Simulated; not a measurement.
# Timings for CH7BeGaS: HF and r²SCAN

CH7BeGaS has 11 atoms, and is taken here as neutral and with spin multiplicity 1. A run at the r²SCAN-D4/def2-SVP level (108 basis functions) took 1.2 s, on 2 threads of an Intel Xeon 6975P-C (Granite Rapids). Every run below took under ten seconds.

Neighbour distances include: Ga–S 2.24 Å, Be–Ga 2.59 Å, Be–S 2.16 Å, Be–C 1.76 Å. Single points, run with an electronic-structure code. Hardware for each run: 2 threads of an Intel Xeon 6975P-C (Granite Rapids).

| Method | Basis | Energy (hartree) | Wall time | Notes |
| --- | --- | --- | --- | --- |
| r²SCAN-D4 | def2-SVP (108 functions) | −2379.64030 | 1.2 s | no search from other starts |
| HF | STO-3G (44 functions) | −2350.01710 | 0.20 s |  |

No ratio is drawn from the two times, since the runs differ in settings.

The r²SCAN-D4/def2-SVP run was launched with `dft run input.yaml --threads 2 --pin off --max-ram 4350MiB --events-out events.jsonl --progress --plain --runs-dir runs`.

Times are wall-clock times, each measured once on a host shared with other jobs, which makes it rough. The program was a development build of December 2026, and later builds may differ in speed. Unless noted, its times include a search for a lower state from other starts. Results belong to these settings; their convergence is not shown here.
